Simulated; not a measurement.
# How long does ωB97X take for C2H9NOSi?

C2H9NOSi has 14 atoms, and is taken here with a charge of −1 and with spin multiplicity 2. A run at the ωB97X/aug-cc-pVDZ level (200 basis functions) needed 34 s, on 4 threads of an AMD EPYC 9R45 (Zen 5). Every run below took under a minute.

Neighbour distances include: Si–N 1.73 Å, C–O 1.40 to 1.41 Å, C–N 1.43 Å, Si–H 1.49 Å. Single point with forces, computed with an electronic-structure code. Settings: aug-cc-pVDZ (200 functions); unrestricted. ωB97X took 34 s on 4 threads of an AMD EPYC 9R45 (Zen 5). Result: energy −501.02375 hartree.

Another geometry was used too. Neighbour distances include: Si–N 1.87 Å, C–O 1.36 to 1.51 Å, C–N 1.42 Å, Si–H 1.35 to 1.57 Å. The geometry need not be a minimum. Single point with forces, run with an electronic-structure code. Settings: def2-SVPD (179 functions); unrestricted. wPBEh took 8.0 s on 4 threads of an AMD EPYC 9R45 (Zen 5). Result: energy −500.42250 hartree.

The ωB97X/aug-cc-pVDZ run was launched with `dft run in.yaml --threads 4 --pin off --events-out ev --progress --plain --max-ram 10444MiB`.

Each time is the wall time of a single run on a host shared with other jobs, which makes it rough. The times of the program are those of a development build of December 2026. Unless noted, its times include a search for a lower state from other starts. The results hold for the settings shown, and need not be converged.
